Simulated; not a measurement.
# What PBE and r²SCAN cost for Rh3Te8

The system is a crystal of composition Rh3Te8. A relaxation of cell and atoms at the r²SCAN level (11 atoms, 6×6×6 k mesh) finished in 2.1 min, on 4 threads of an Arm Neoverse V2. Every run below took under five minutes.

Starting cell: 11 atoms, space group R-3, edges of 6.504 Å, angles of 90.9°, 25.00 Å³ per atom. Relaxations of cell and atoms, computed with an electronic-structure code. Settings: a 6×6×6 k mesh; no spin polarisation. Each one ran with 4 threads of an Arm Neoverse V2.
- PBE-D3(BJ) (plane waves to 420 eV with PAW; also fields on a grid): 3.2 min; relaxed volume 23.90 Å³/atom, no gap
- r²SCAN (plane waves to 500 eV with PAW): 2.1 min; relaxed volume 25.00 Å³/atom, no gap

No ratio is drawn from the two times, since the runs differ in settings.

The r²SCAN run was launched with `dft run input.yaml --threads 4 --pin off --max-ram 8192MiB --backend cpu --events-out ev --progress --plain --runs-dir out`.

Times are wall-clock times, each measured once on a shared host, where other jobs can slow it. The program was a development build of December 2026, and later builds may differ in speed. The results hold for the settings shown, and need not be converged.
